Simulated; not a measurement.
# How long does PBE0 take for C2InO2?

C2InO2 (SMILES O=[C-][C-]1[O][In+]1) has 5 atoms, and is taken here with a charge of −1 and with spin multiplicity 3, which need not be its ground state. A run at the PBE0/def2-TZVPD level (210 basis functions) took 23 s, on 2 threads of an Arm Neoverse V1. Every run below took under a minute.

Neighbour distances: In–O 2.26 Å, In–C 2.23 Å, C–O 1.22 to 1.35 Å, C–C 1.29 Å. Single point, computed with an electronic-structure code. Settings: def2-TZVPD (210 functions); unrestricted; core potential. PBE0 took 23 s on 2 threads of an Arm Neoverse V1. Result: energy −416.59528 hartree.

Another geometry was used too. Neighbour distances: In–O 2.13 Å, In–C 2.30 Å, C–O 1.24 to 1.37 Å, C–C 1.26 Å. Single point, run with an electronic-structure code. Settings: def2-SVPD (118 functions); unrestricted; no search from other starts; core potential. r²SCAN-D4 took 6.9 s on 2 threads of an Arm Neoverse V1. Result: energy −416.52339 hartree.

The PBE0/def2-TZVPD run was launched with `dft run input.yaml --threads 2 --pin off --max-ram 4350MiB --events-out events.jsonl --progress --plain --runs-dir runs`.

Times are wall-clock times, each measured once on a shared host, where other jobs can slow it. The program was a development build of December 2026, and later builds may differ in speed. Unless noted, its times include a search for a lower state from other starts. Results belong to these settings; their convergence is not shown here.
